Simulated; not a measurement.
C4H12O5W: results and run times by method

C4H12O5W has 22 atoms, and is taken here with a charge of +1 and with spin multiplicity 2. A run at the PBE0-D4/def2-TZVP level (391 basis functions) finished in 2.7 min, on 4 threads of an Arm Neoverse V2.

Neighbour distances: W–O 1.72 to 1.93 Å, C–O 1.40 to 1.41 Å, C–H 1.11 to 1.12 Å. Single points, computed with an electronic-structure code. Settings: def2-TZVP (391 functions); unrestricted; no search from other starts; core potential. Hardware for each run: 4 threads of an Arm Neoverse V2.

Method      Energy (hartree)  Wall time  Notes
PBE-D4      −602.40095        21 s       started from an earlier run
PBE0-D4     −602.30740        2.7 min
r²SCAN0-D4  −602.51571        6.8 min    started from an earlier run

No ratio to PBE-D4 is drawn for PBE0-D4 or r²SCAN0-D4, because of different settings or a start from an earlier run.

The PBE0-D4 run was launched with:
    dft run in.yaml --threads 4 --pin off --events-out ev --progress --plain --max-ram 6963MiB

Each time is the wall time of a single run on a shared host, where other jobs can slow it. The times of the program are those of a development build of December 2026. The results hold for the settings shown, and need not be converged.
